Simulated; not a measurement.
# Y31AlN32 at 2 levels of theory: results, times and hardware

The system is a supercell of composition Y31AlN32. A run at the HSE06 level (64 atoms, 1×1×1 shifted k mesh) took 14 s, on one NVIDIA GB200 GPU and 8 threads of an Arm Neoverse V2. Every run below took under a minute.

Cell: 64 atoms, edges of 9.713 Å, angles of 90°, 14.32 Å³ per atom. Single points with forces, populations and analysis of states, run with an electronic-structure code. Settings: a 1×1×1 shifted k mesh; no spin polarisation; symmetry off. Each one ran with one NVIDIA GB200 GPU and 8 threads of an Arm Neoverse V2.
- r²SCAN (plane waves to 500 eV with PAW): 3.3 s; gap 1.95 eV, largest force 0.184 eV/Å
- HSE06 (plane waves to 420 eV with PAW): 14 s; gap 2.59 eV, largest force 0.196 eV/Å

No ratio is drawn from the two times, since the runs differ in settings.

The HSE06 run was launched with `dft run in.yaml --threads 8 --pin off --max-ram 118750MiB --runs-dir r --events-out ev --progress --plain --backend cuda --devices 0, --max-vram 170GiB`.

Each time is the wall time of a single run on a host shared with other jobs, which makes it rough. Other jobs may have used the GPU too. The times of the program are those of a development build of December 2026. Gaps lie between the cell's highest filled and lowest empty level on the k mesh. Results belong to these settings; their convergence is not shown here.
